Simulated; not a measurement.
# C2H3FOS: results and run times by method

C2H3FOS (SMILES CF.O=C=S) has 8 atoms, and is taken here as neutral and with spin multiplicity 1. A run at the CCSD(T)/def2-TZVPPD level (256 basis functions) finished in 2.6 min, on 4 threads of an Arm Neoverse V1.

Neighbour distances: C–S 1.56 Å, C–F 1.38 Å, C–O 1.15 Å, C–H 1.09 Å. No bond of normal length joins CH3F and COS, which come within 3.03 Å. Single points, computed with an electronic-structure code. Each run used 4 threads of an Arm Neoverse V1.

| Method | Basis | Energy (hartree) | Correlation energy (hartree) | HOMO–LUMO gap (eV) | Wall time | Notes |
| --- | --- | --- | --- | --- | --- | --- |
| BLYP-D4 | def2-TZVPPD (256 functions) | −651.37852 | – | – | 2.3 s |  |
| PBE-D4 | def2-TZVPPD (256 functions) | −650.97295 | – | – | 2.0 s |  |
| B97M-V | def2-TZVPPD (256 functions) | −651.24952 | – | – | 8.5 s |  |
| r²SCAN-D4 | def2-TZVPPD (256 functions) | −651.25839 | – | – | 3.6 s |  |
| HF | STO-3G (32 functions) | −641.57142 | – | – | 0.10 s |  |
| B3LYP-D4 | def2-TZVPPD (256 functions) | −651.43692 | – | – | 2.8 s |  |
| HSE06-D4 | def2-TZVPPD (256 functions) | −650.98011 | – | – | 2.8 s |  |
| PBE0-D4 | def2-TZVPPD (256 functions) | −650.99910 | – | 7.75 | 2.7 s |  |
| B2PLYP | def2-TZVPPD (256 functions) | −651.11748 | – | – | 5.5 s | 9 frozen orbitals |
| MP2 | def2-QZVPPD (436 functions) | −650.52244 | −1.05749 | – | 16 s | 9 frozen orbitals |
| CCSD(T) | def2-TZVPPD (256 functions) | −650.49220 | −1.04826 | – | 2.6 min | 9 frozen orbitals |

At the same numerical settings on the same kind of machine, PBE0-D4/def2-TZVPPD took about 1.4 times as long as PBE-D4/def2-TZVPPD, B2PLYP/def2-TZVPPD about 2.8 times and CCSD(T)/def2-TZVPPD about 79 times. No ratio to PBE-D4/def2-TZVPPD is drawn for MP2/def2-QZVPPD, since the runs differ in settings.

The CCSD(T)/def2-TZVPPD run was launched with `dft run in.yaml --threads 4 --pin off --events-out ev --progress --plain --max-ram 9574MiB`.

Each time is the wall time of a single run on a shared host, where other jobs can slow it. The program was a development build of December 2026, and later builds may differ in speed. Unless noted, its times include a search for a lower state from other starts. Results belong to these settings; their convergence is not shown here.
